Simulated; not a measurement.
# How long does PBE-QIDH take for C2H3BBrF?

C2H3BBrF has 8 atoms, and is taken here with a charge of +1 and with spin multiplicity 2. A run at the PBE-QIDH/def2-SVPD level (148 basis functions) finished in 7.5 s, on 4 threads of an Arm Neoverse V2.

Neighbour distances include: C–Br 1.90 Å, C–F 1.32 Å, C–C 1.34 Å, B–C 1.53 Å. Single points, computed with an electronic-structure code. Settings: def2-SVPD (148 functions); unrestricted. Each run used 4 threads of an Arm Neoverse V2.

| Method | Energy (hartree) | Wall time | Notes |
| --- | --- | --- | --- |
| revPBE0-D4 | −2775.75126 | 6.5 s | also forces |
| PBE-QIDH | −2775.07076 | 7.5 s | 13 frozen orbitals |

No ratio is drawn from the two times, since the runs differ in settings.

The PBE-QIDH run was launched with `dft run in.yaml --threads 4 --pin off --events-out ev --progress --plain --max-ram 10444MiB`.

Each time is the wall time of a single run on a host shared with other jobs, which makes it rough. The times of the program are those of a development build of December 2026. Unless noted, its times include a search for a lower state from other starts. Results belong to these settings; their convergence is not shown here.
